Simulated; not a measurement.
# The cost of calculations on C4H7BrO

C4H7BrO (SMILES CCCC(=O)Br) has 13 atoms, and is taken here as neutral and with spin multiplicity 1. A run at the CCSD(T)/def2-SVP level (137 basis functions) needed 32 s, on 4 threads of an Arm Neoverse V1. Every run below took under a minute.

Neighbour distances: C–Br 2.01 Å, C–O 1.19 Å, C–C 1.51 to 1.53 Å, C–H 1.11 Å. Single points, computed with an electronic-structure code. Each one ran with 4 threads of an Arm Neoverse V1.

| Method | Basis | Energy (hartree) | Correlation energy (hartree) | Wall time | Notes |
| --- | --- | --- | --- | --- | --- |
| MP2 | def2-TZVPP (301 functions) | −2804.10986 | −1.18988 | 8.1 s | 14 frozen orbitals |
| CCSD(T) | def2-SVP (137 functions) | −2803.39616 | −1.05469 | 32 s | 14 frozen orbitals |

No cost ratio is given, since the runs differ in settings.

Another geometry was used too. Neighbour distances: C–Br 1.99 Å, C–O 1.18 Å, C–C 1.48 to 1.53 Å, C–H 1.09 Å. Single point, run with an electronic-structure code. Settings: def2-SVP (137 functions); no search from other starts. r²SCAN-D4 took 2.0 s on 4 threads of an Arm Neoverse V1. Result: energy −2805.40920 hartree.

The CCSD(T)/def2-SVP run was launched with `dft run input.yaml --threads 4 --pin off --max-ram 7830MiB --events-out events.jsonl --progress --plain --runs-dir runs`.

Each time is the wall time of a single run on a host shared with other jobs, which makes it rough. The times of the program are those of a development build of December 2026. Unless noted, its times include a search for a lower state from other starts. The results hold for the settings shown, and need not be converged.
